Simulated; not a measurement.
# What PBE and PBE0 cost for C16H8

C16H8 (SMILES C1#CC=CC#CC=CC#CC=CC#CC=C1) has 24 atoms, and is taken here as neutral and with spin multiplicity 3, which need not be its ground state. A run at the PBE0-D4/def2-SVP level (264 basis functions) finished in 27 s, on 4 threads of an Arm Neoverse V2. Every run below took under a minute.

Neighbour distances: C–C 1.23 to 1.41 Å, C–H 1.10 Å. Single points, computed with an electronic-structure code. Settings: def2-SVP (264 functions); unrestricted; no search from other starts. Hardware for each run: 4 threads of an Arm Neoverse V2.

| Method | Energy (hartree) | Wall time | Notes |
| --- | --- | --- | --- |
| PBE-D4 | −612.97878 | 8.5 s | started from an earlier run |
| PBE0-D4 | −612.98678 | 27 s |  |

No ratio is drawn from the two times, since the runs differ in settings.

The PBE0-D4 run was launched with `dft run in.yaml --threads 4 --pin off --events-out ev --progress --plain --max-ram 6963MiB`.

Times are wall-clock times, each measured once on a host shared with other jobs, which makes it rough. The times of the program are those of a development build of December 2026. The results hold for the settings shown, and need not be converged.
